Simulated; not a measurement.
# The cost of calculations on CF2Si

CF2Si (SMILES [C]#[Si-](F)F) has 4 atoms, and is taken here with a charge of −1 and with spin multiplicity 2. A run at the CCSD(T)/def2-SVPD level (90 basis functions) finished in 92 s, on 1 thread of an AMD EPYC (Zen 3). Every run below took under five minutes.

Neighbour distances: Si–F 1.72 Å, Si–C 1.76 Å. Single points, run with an electronic-structure code. Settings: unrestricted. Hardware for each run: 1 thread of an AMD EPYC (Zen 3).

| Method | Basis | Energy (hartree) | Correlation energy (hartree) | Wall time | Notes |
| --- | --- | --- | --- | --- | --- |
| PBE0 | def2-TZVPD (160 functions) | −527.02307 | – | 30 s | also forces |
| MP2 | def2-TZVPPD (165 functions) | −526.50171 | −0.74106 | 3.7 min | 8 frozen orbitals |
| CCSD(T) | def2-SVPD (90 functions) | −526.01743 | −0.64840 | 92 s | 8 frozen orbitals |

No ratio to PBE0/def2-TZVPD is drawn for MP2/def2-TZVPPD or CCSD(T)/def2-SVPD, since the runs differ in settings. ⟨S²⟩ of the unrestricted determinant reaches 1.22, against 0.75 for a pure spin state. The T1 diagnostic reaches 0.051, so coupled cluster is less dependable here than usual.

Another geometry was used too. Neighbour distances: Si–F 1.70 Å, Si–C 1.72 Å. Single point, run with an electronic-structure code. Settings: def2-SVPD (90 functions); unrestricted; no search from other starts. r²SCAN-D4 took 10 s on 1 thread of an AMD EPYC (Zen 3). Result: energy −526.87380 hartree.

The highest filled level lies above zero in at least one run, where the extra charge is then held only by the finite basis.

The CCSD(T)/def2-SVPD run was launched with `dft run input.yaml --threads 1 --pin off --max-ram 2610MiB --events-out events.jsonl --progress --plain --runs-dir runs`.

Each time is the wall time of a single run on a host shared with other jobs, which makes it rough. The program was a development build of December 2026, and later builds may differ in speed. Unless noted, its times include a search for a lower state from other starts. The results hold for the settings shown, and need not be converged.
